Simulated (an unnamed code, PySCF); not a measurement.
How long does CCSD(T) take for C7H10O?

C7H10O (SMILES COC1C=CC=CC1) has 18 atoms, and is taken here as neutral and with spin multiplicity 1. A run at the CCSD(T)/def2-SVP level (162 basis functions) took 56 s in the unnamed code, on 4 threads of an Arm Neoverse V1.

Neighbour distances: C–O 1.40 to 1.41 Å, C–C 1.35 to 1.53 Å, C–H 1.09 to 1.12 Å. Single points, run with the unnamed code. Hardware for each run: 4 threads of an Arm Neoverse V1.

Method   Basis                       Energy (hartree)  Correlation energy (hartree)  Wall time  Notes
MP2      def2-TZVPP (388 functions)  −347.21693        −1.37963                      14 s       8 frozen orbitals
CCSD(T)  def2-SVP (162 functions)    −346.69313        −1.24121                      56 s       8 frozen orbitals

No cost ratio is given, since the runs differ in settings.

Another geometry was used too. Neighbour distances: C–O 1.39 to 1.41 Å, C–C 1.34 to 1.52 Å, C–H 1.09 to 1.12 Å. NMR calculation, run with PySCF 2.14.0 (with in-house routines). Settings: pcSseg-1 (186 functions); density fitting; continuum solvent, chloroform; ωB97X-D. Result: mean C shielding 83.8 ppm, mean H shielding 27.06 ppm, HOMO–LUMO gap 8.97 eV.

Another geometry was used too. Neighbour distances: C–O 1.40 to 1.42 Å, C–C 1.33 to 1.54 Å, C–H 1.08 to 1.11 Å. Single point, run with the unnamed code. Settings: def2-SVP (162 functions); no search from other starts. r²SCAN-D4 took 2.3 s on 4 threads of an Arm Neoverse V1. Result: energy −347.47250 hartree.

The CCSD(T)/def2-SVP run was launched with:
    dft run input.yaml --threads 4 --pin off --max-ram 7830MiB --events-out events.jsonl --progress --plain --runs-dir runs

Times are wall-clock times, each measured once on a shared host, where other jobs can slow it. The times of the unnamed code are those of a development build of December 2026. Unless noted, its times include a search for a lower state from other starts. The results hold for the settings shown, and need not be converged.
